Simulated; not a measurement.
What r²SCAN and CCSD(T) cost for CH3AlCl

CH3AlCl has 6 atoms, and is taken here with a charge of +1 and with spin multiplicity 1. A run at the CCSD(T)/def2-TZVPP level (157 basis functions) needed 11 s, on 1 thread of an Intel Xeon 6975P-C (Granite Rapids). Every run below took under a minute.

Neighbour distances include: Al–Cl 2.27 Å, C–Cl 1.96 Å, Al–C 1.92 Å, Al–H 1.55 Å. Single points, run with an electronic-structure code. Hardware for each run: 1 thread of an Intel Xeon 6975P-C (Granite Rapids).

Method   Basis                       Energy (hartree)  Correlation energy (hartree)  HOMO–LUMO gap (eV)  Wall time  Notes
PBE0     def2-TZVPD (153 functions)  −741.96165        –                             7.39                2.7 s      also forces
CCSD(T)  def2-TZVPP (157 functions)  −741.26408        −0.47165                      –                   11 s       11 frozen orbitals

No cost ratio is given, since the runs differ in settings.

Another geometry was used too. Neighbour distances include: Al–Cl 2.12 Å, C–Cl 1.95 Å, Al–C 1.95 Å, Al–H 1.51 Å. Single point, computed with an electronic-structure code. Settings: def2-SVP (65 functions); no search from other starts. r²SCAN-D4 took 0.82 s on 1 thread of an Intel Xeon 6975P-C (Granite Rapids). Result: energy −741.90061 hartree, HOMO–LUMO gap 5.96 eV.

The CCSD(T)/def2-TZVPP run was launched with:
    dft run input.yaml --threads 1 --pin off --max-ram 2610MiB --events-out events.jsonl --progress --plain --runs-dir runs

Each time is the wall time of a single run on a shared host, where other jobs can slow it. The program was a development build of December 2026, and later builds may differ in speed. Unless noted, its times include a search for a lower state from other starts. Results belong to these settings; their convergence is not shown here.
